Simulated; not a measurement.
# C5H8BN: results and run times by method

C5H8BN (SMILES BC1=C(N)CC=C1) has 15 atoms, and is taken here as neutral and with spin multiplicity 1. A run at the CCSD(T)/def2-SVP level (138 basis functions) finished in 82 s, on 2 threads of an Intel Xeon at 2.5 GHz (Skylake/Cascade Lake).

Neighbour distances include: C–N 1.34 Å, C–C 1.35 to 1.51 Å, B–C 1.50 Å, N–H 1.01 Å. Single points, run with an electronic-structure code. Hardware for each run: 2 threads of an Intel Xeon at 2.5 GHz (Skylake/Cascade Lake).

| Method | Basis | Energy (hartree) | Correlation energy (hartree) | Wall time | Notes |
| --- | --- | --- | --- | --- | --- |
| MP2 | def2-TZVPP (329 functions) | −274.30293 | −1.10753 | 64 s | 7 frozen orbitals |
| CCSD(T) | def2-SVP (138 functions) | −273.90119 | −1.00555 | 82 s | 7 frozen orbitals |

No cost ratio is given, since the runs differ in settings.

Another geometry was used too. Neighbour distances include: C–N 1.35 Å, C–C 1.34 to 1.50 Å, B–C 1.51 Å, N–H 1.00 to 1.01 Å. Single point, run with an electronic-structure code. Settings: def2-SVP (138 functions); no search from other starts. r²SCAN-D4 took 12 s on 2 threads of an Intel Xeon at 2.5 GHz (Skylake/Cascade Lake). Result: energy −274.54417 hartree, HOMO–LUMO gap 2.90 eV.

The CCSD(T)/def2-SVP run was launched with `dft run input.yaml --threads 2 --pin off --max-ram 5220MiB --events-out events.jsonl --progress --plain --runs-dir runs`.

Times are wall-clock times, each measured once on a host shared with other jobs, which makes it rough. The program was a development build of December 2026, and later builds may differ in speed. Unless noted, its times include a search for a lower state from other starts. Results belong to these settings; their convergence is not shown here.
